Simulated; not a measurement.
# The cost of calculations on TaS2

The system is a crystal of composition TaS2. A run at the B3LYP level (3 atoms, 5×5×5 k mesh) finished in 28 s, on one NVIDIA H100 GPU and 2 threads of an AMD EPYC 7R13 (Zen 3).

Cell: 3 atoms, space group R3m, edges of 6.615 Å, angles of 29.2°, 20.35 Å³ per atom. Single points with forces and stress, run with an electronic-structure code. Settings: no spin polarisation.

| Method | Basis | k mesh | Gap (eV) | Pressure (GPa) | Largest force (eV/Å) | Wall time | Hardware | Notes |
| --- | --- | --- | --- | --- | --- | --- | --- | --- |
| PBE | all-electron LAPW | 5×5×5 | none | 1.3 | 0.124 | 11 s | 2 threads, Intel Xeon Platinum 8259CL (Cascade Lake) |  |
| r²SCAN | PAW, 500 eV | 9×9×9 | none | −0.1 | 0.030 | 20 s | 1 thread, Intel Xeon at 2.3 GHz | also bands on a path |
| HF | PAW, 420 eV | 5×5×5 | none | 5.1 | 0.160 | 29 s | 1 × NVIDIA H100 + 2 threads, AMD EPYC 7R13 (Zen 3) |  |
| B3LYP | PAW, 420 eV | 5×5×5 | none | 3.5 | 0.072 | 28 s | 1 × NVIDIA H100 + 2 threads, AMD EPYC 7R13 (Zen 3) |  |
| HSE06 | PAW, 420 eV | 5×5×5 | none | −1.4 | 0.247 | 8.2 min | 2 threads, Intel Xeon at 2.7 GHz | also bands on a path |
| PBEsol0 | PAW, 420 eV | 5×5×5 | none | −4.3 | 0.432 | 50 s | 1 × NVIDIA H100 + 2 threads, AMD EPYC 7R13 (Zen 3) |  |

No ratio to PBE is drawn for the higher levels, since the runs differ in hardware and settings.

Starting cell: 3 atoms, space group R3m, edges of 6.615 Å, angles of 29.2°, 20.35 Å³ per atom. Relaxations of cell and atoms, run with an electronic-structure code. Settings: an 18×18×18 k mesh; no spin polarisation. Hardware for each run: 1 thread of an Arm Neoverse V1.

| Method | Basis | Relaxed volume (Å³/atom) | Gap (eV) | Wall time |
| --- | --- | --- | --- | --- |
| PBE-D3(BJ) | PAW, 420 eV | 18.74 | none | 8.1 min |
| r²SCAN | PAW, 500 eV | 20.49 | none | 9.5 min |

No ratio is drawn from the two times, since the runs differ in settings.

The r²SCAN (relaxation) run was launched with `dft run input.yaml --threads 1 --pin off --max-ram 2560MiB --backend cpu --events-out ev --progress --plain --runs-dir out`.

Each time is the wall time of a single run on a shared host, where other jobs can slow it. Other jobs may have used the GPU too. The program was a development build of December 2026, and later builds may differ in speed. The results hold for the settings shown, and need not be converged.
